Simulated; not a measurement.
How long does CCSD(T) take for CNS?

CNS has 3 atoms, and is taken here with a charge of +1 and with spin multiplicity 1. A run at the CCSD(T)/6-31G* level (49 basis functions) took 8.5 s, on 1 thread of an Arm Neoverse V1. Every run below took under a minute.

Neighbour distances: C–S 1.62 Å, C–N 1.17 Å. Single points, run with an electronic-structure code. Each run used 1 thread of an Arm Neoverse V1.

Method   Basis                   Energy (hartree)  Correlation energy (hartree)  Wall time  Notes
PBE      cc-pVDZ (46 functions)  −490.32369        –                             7.5 s      unrestricted
revPBE   cc-pVDZ (46 functions)  −490.51239        –                             7.5 s      unrestricted
r²SCAN   cc-pVDZ (46 functions)  −490.51647        –                             18 s       unrestricted; also forces
HF       cc-pVDZ (46 functions)  −489.44260        –                             1.8 s      unrestricted
B3LYP    cc-pVDZ (46 functions)  −490.61048        –                             6.0 s      unrestricted
PBE0     cc-pVDZ (46 functions)  −490.34415        –                             6.5 s      unrestricted; also forces
r²SCANh  cc-pVDZ (46 functions)  −490.50593        –                             13 s       unrestricted
B2PLYP   cc-pVDZ (46 functions)  −490.37300        –                             7.5 s      7 frozen orbitals; unrestricted
MP2      cc-pVDZ (46 functions)  −489.77840        −0.39142                      0.66 s     no frozen orbitals; unrestricted; no search from other starts
RPA@PBE  cc-pVDZ (46 functions)  −489.99854        −0.59756                      9.5 s      7 frozen orbitals; unrestricted
CCSD(T)  6-31G* (49 functions)   −489.80933        −0.44895                      8.5 s      no frozen orbitals; also forces

No ratio to PBE/cc-pVDZ is drawn for the higher levels, because of different settings or searches for a lower state. ⟨S²⟩ of the unrestricted determinant reaches 1.22, against 0.00 for a pure spin state.

The CCSD(T)/6-31G* run was launched with:
    dft run in.yaml --threads 1 --pin off --events-out ev --progress --plain --max-ram 2393MiB

Times are wall-clock times, each measured once on a host shared with other jobs, which makes it rough. The program was a development build of December 2026, and later builds may differ in speed. Unless noted, its times include a search for a lower state from other starts. Results belong to these settings; their convergence is not shown here.
